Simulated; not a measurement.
# How long does PBE0 take for Pd3Ag?

Pd3Ag has 4 atoms, and is taken here with a charge of −1 and with spin multiplicity 1. A run at the PBE0-D4/def2-TZVPD level (160 basis functions) finished in 6.0 s, on 4 threads of an Arm Neoverse V1, building on an earlier run. Every run below took under a minute.

Neighbour distances: Pd–Ag 2.71 Å, Pd–Pd 2.59 Å. Single points, run with an electronic-structure code. Settings: def2-TZVPD (160 functions); no search from other starts; core potential; started from an earlier run. Each one ran with 4 threads of an Arm Neoverse V1.
- PBE-D4: 7.5 s; energy −530.92853 hartree
- r²SCAN-D4: 11 s; energy −531.00964 hartree, HOMO–LUMO gap 0.06 eV
- PBE0-D4: 6.0 s; energy −530.77838 hartree, HOMO–LUMO gap 1.45 eV

No ratio to PBE-D4 is drawn for r²SCAN-D4 or PBE0-D4, because of a start from an earlier run. The highest filled level lies above zero in at least one run, where the extra charge is then held only by the finite basis.

The PBE0-D4 run was launched with `dft run in.yaml --threads 4 --pin off --events-out ev --progress --plain --max-ram 3916MiB`.

Each time is the wall time of a single run on a host shared with other jobs, which makes it rough. The times of the program are those of a development build of December 2026. Results belong to these settings; their convergence is not shown here.
